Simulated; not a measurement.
# Timings for C5H8BF: r²SCAN and PBE0

C5H8BF (SMILES CCC#CB(C)F) has 15 atoms, and is taken here as neutral and with spin multiplicity 3, which need not be its ground state. A run at the PBE0/def2-SVPD level (207 basis functions) finished in 22 s, on 4 threads of an Arm Neoverse V1.

Neighbour distances: B–F 1.34 Å, C–C 1.22 to 1.54 Å, B–C 1.53 to 1.57 Å, C–H 1.10 to 1.11 Å. Single point, computed with an electronic-structure code. Settings: def2-SVPD (207 functions); unrestricted. PBE0 took 22 s on 4 threads of an Arm Neoverse V1. Result: energy −319.31115 hartree.

Another geometry was used too. Neighbour distances: B–F 1.33 Å, C–C 1.21 to 1.53 Å, B–C 1.51 to 1.58 Å, C–H 1.09 Å. Single point, run with an electronic-structure code. Settings: def2-SVP (138 functions); unrestricted; no search from other starts. r²SCAN-D4 took 18 s on 4 threads of an Arm Neoverse V1. Result: energy −319.48039 hartree.

The PBE0/def2-SVPD run was launched with `dft run input.yaml --threads 4 --pin off --max-ram 7830MiB --events-out events.jsonl --progress --plain --runs-dir runs`.

Times are wall-clock times, each measured once on a host shared with other jobs, which makes it rough. The program was a development build of December 2026, and later builds may differ in speed. Unless noted, its times include a search for a lower state from other starts. Results belong to these settings; their convergence is not shown here.
